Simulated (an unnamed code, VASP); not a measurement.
# The cost of calculations on FeP4

The system is a crystal of composition FeP4. A run at the r²SCAN level (20 atoms, 5×5×2 k mesh) needed 38 s in the unnamed code, on 6 threads of an Arm Neoverse N1.

Starting cell: 20 atoms, space group C2/c, edges of 5.760, 5.760 and 11.049 Å, angles of 90.5°, 90.5° and 128.2°, 14.41 Å³ per atom. Relaxation of cell and atoms, run with VASP 6.6.1. Settings: plane waves to 600 eV with PAW (Fe, P); a 6×6×3 k mesh; no spin polarisation; PBEsol. Result: relaxed volume 14.19 Å³/atom, gap 0.80 eV.

Another cell: 20 atoms, space group C2/c, edges of 5.785, 5.785 and 11.069 Å, angles of 90.5°, 90.5° and 128.2°, 14.55 Å³ per atom. Single point with forces and stress, run with the unnamed code. Settings: plane waves to 500 eV with PAW (an earlier set); a 5×5×2 k mesh; no spin polarisation. r²SCAN took 38 s on 6 threads of an Arm Neoverse N1. Result: gap 1.23 eV, pressure −0.5 GPa, largest force 0.149 eV/Å.

The r²SCAN run was launched with `dft run input.yaml --threads 6 --pin off --max-ram 14336MiB --backend cpu --events-out ev --progress --plain --runs-dir out`.

Each time is the wall time of a single run on a shared host, where other jobs can slow it. The times of the unnamed code are those of a development build of December 2026. Gaps are read on the k mesh, which can miss the band edges. The results hold for the settings shown, and need not be converged.
